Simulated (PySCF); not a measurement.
# What WP04 and PBE0 cost for C5H5ClF2Si

C5H5ClF2Si (SMILES FC(F)[SiH]1C=CC=C1Cl) has 14 atoms, and is taken here as neutral and with spin multiplicity 1. A run at the PBE0/def2-SVP level (159 basis functions) took 22 s in PySCF, on 1 thread of an AMD EPYC. Every run below took under a minute.

Neighbour distances include: C–Cl 1.71 Å, Si–C 1.88 to 1.94 Å, C–F 1.36 Å, C–C 1.34 to 1.45 Å. NMR calculation, run with PySCF 2.14.0 (with in-house routines). Settings: pcSseg-1 (192 functions); density fitting; continuum solvent, tetrahydrofuran. WP04 took 54 s on 1 thread of an AMD EPYC. Result: mean C shielding 31.5 ppm, mean H shielding 25.84 ppm, HOMO–LUMO gap 3.86 eV.

The geometry is the same as above. Single point, run with PySCF 2.14.0 (with in-house routines). Settings: def2-SVP (159 functions); density fitting; continuum solvent, tetrahydrofuran. PBE0 took 22 s on 1 thread of an AMD EPYC. Result: energy −1141.65267 hartree, HOMO–LUMO gap 4.77 eV, dipole 1.84 D.

Times are wall-clock times, each measured once on a shared host, where other jobs can slow it. Results belong to these settings; their convergence is not shown here.
